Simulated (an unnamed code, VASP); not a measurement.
# TlInBr4 at 2 levels of theory: results, times and hardware

The system is a crystal of composition TlInBr4. A relaxation of cell and atoms at the r²SCAN+rVV10 level (6 atoms, 6×6×4 k mesh) finished in 36 min in VASP, with 1 MPI rank on an AMD EPYC (Zen 5).

Starting cell: 6 atoms, space group P4/mmm, edges of 4.885, 4.885 and 7.800 Å, angles of 90°, 31.02 Å³ per atom. Relaxation of cell and atoms, computed with VASP 6.6.1. Settings: plane waves to 550 eV with PAW (Br, In_d, Tl_d); a 6×6×4 k mesh; no spin polarisation. r²SCAN+rVV10 took 36 min with 1 MPI rank on an AMD EPYC (Zen 5). Result: relaxed volume 31.42 Å³/atom, no gap.

The time of r²SCAN+rVV10 includes a first relaxation with PBE, which took 10 min.

Starting cell: 6 atoms, space group P4/mmm, edges of 5.238, 5.238 and 7.539 Å, angles of 90°, 34.48 Å³ per atom. Relaxation of cell and atoms, computed with the unnamed code. Settings: plane waves to 420 eV with PAW; a 4×4×4 k mesh; no spin polarisation; PBEsol. Result: relaxed volume 31.02 Å³/atom, no gap.

Each step of the r²SCAN+rVV10 run was launched with `mpirun -np 1 vasp_std > vasp.out`.

Each time is the wall time of a single run on a host shared with other jobs, which makes it rough. The unnamed code was a development build of December 2026. Results belong to these settings; their convergence is not shown here.
